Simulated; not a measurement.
# CH7B2FSi: results and run times by method

CH7B2FSi has 12 atoms, and is taken here with a charge of +1 and with spin multiplicity 2. A run at the CCSD(T)/def2-SVP level (109 basis functions) needed 5.3 min, on 1 thread of an Arm Neoverse V1. Every run below took under ten minutes.

Neighbour distances include: Si–F 1.61 Å, B–Si 2.01 Å, B–C 1.55 to 1.56 Å, Si–H 1.49 Å. Single points, computed with an electronic-structure code. Settings: unrestricted. Each one ran with 1 thread of an Arm Neoverse V1.
- BLYP (def2-SVP, 109 functions): 29 s; energy −480.67994 hartree
- PBE (def2-SVP, 109 functions): 32 s; energy −480.35413 hartree
- HF (def2-SVP, 109 functions): 11 s; energy −479.10101 hartree
- B3LYP (6-31G*, 93 functions): 25 s; energy −481.00550 hartree
- MP2 (def2-SVP, 109 functions; 9 frozen orbitals): 9.3 s; energy −479.67351 hartree, correlation energy −0.57250 hartree
- CCSD(T) (def2-SVP, 109 functions; 9 frozen orbitals): 5.3 min; energy −479.75203 hartree, correlation energy −0.65101 hartree

No ratio to PBE/def2-SVP is drawn for B3LYP/6-31G*, MP2/def2-SVP or CCSD(T)/def2-SVP, because of different settings or searches for a lower state. MP2/def2-SVP gives 88 % of the correlation energy of CCSD(T)/def2-SVP.

The CCSD(T)/def2-SVP run was launched with `dft run run.yaml --threads 1 --pin off --max-ram 2610MiB --events-out events.jsonl --progress --plain --runs-dir runs`.

Each time is the wall time of a single run on a host shared with other jobs, which makes it rough. The program was a development build of December 2026, and later builds may differ in speed. Unless noted, its times include a search for a lower state from other starts. Results belong to these settings; their convergence is not shown here.
